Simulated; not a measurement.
Timings for Be5: PBE, CCSD(T) and more

Be5 has 5 atoms, and is taken here with a charge of +1 and with spin multiplicity 4, which need not be its ground state. A run at the CCSD(T)/def2-TZVPP level (95 basis functions) finished in 11 s, on 4 threads of an Arm Neoverse V1, building on an earlier run. Every run below took under a minute.

Neighbour distances: Be–Be 2.05 to 2.24 Å. Single points, run with an electronic-structure code. Settings: unrestricted; started from an earlier run. Each one ran with 4 threads of an Arm Neoverse V1.

Method   Basis                      Energy (hartree)  Correlation energy (hartree)  Wall time  Notes
LDA      def2-TZVP (95 functions)   −72.22468         –                             0.60 s     no search from other starts
PBE      def2-TZVP (95 functions)   −73.10729         –                             1.4 s      no search from other starts
r²SCAN   def2-TZVP (95 functions)   −73.21649         –                             4.3 s      no search from other starts
HF       def2-TZVP (95 functions)   −72.72282         –                             0.65 s     no search from other starts
B3LYP    def2-TZVP (95 functions)   −73.26687         –                             2.6 s      no search from other starts
LC-ωPBE  def2-TZVP (95 functions)   −73.12722         –                             3.6 s      no search from other starts
PBE0     def2-TZVP (95 functions)   −73.12856         –                             3.7 s
MP2      def2-TZVP (95 functions)   −73.01971         −0.29689                      0.65 s     no frozen orbitals; no search from other starts
RPA@PBE  def2-TZVP (95 functions)   −73.33734         −0.64018                      1.4 s      no frozen orbitals; no search from other starts
CCSD(T)  def2-TZVPP (95 functions)  −73.08659         −0.36376                      11 s       no frozen orbitals; no search from other starts

No ratio to PBE/def2-TZVP is drawn for the higher levels, because of different settings or a start from an earlier run. ⟨S²⟩ of the unrestricted determinant reaches 4.06, against 3.75 for a pure spin state. The T1 diagnostic reaches 0.052, so coupled cluster is less dependable here than usual.

The CCSD(T)/def2-TZVPP run was launched with:
    dft run in.yaml --threads 4 --pin off --events-out ev --progress --plain --max-ram 3916MiB

Each time is the wall time of a single run on a shared host, where other jobs can slow it. The program was a development build of December 2026, and later builds may differ in speed. Unless noted, its times include a search for a lower state from other starts. Results belong to these settings; their convergence is not shown here.
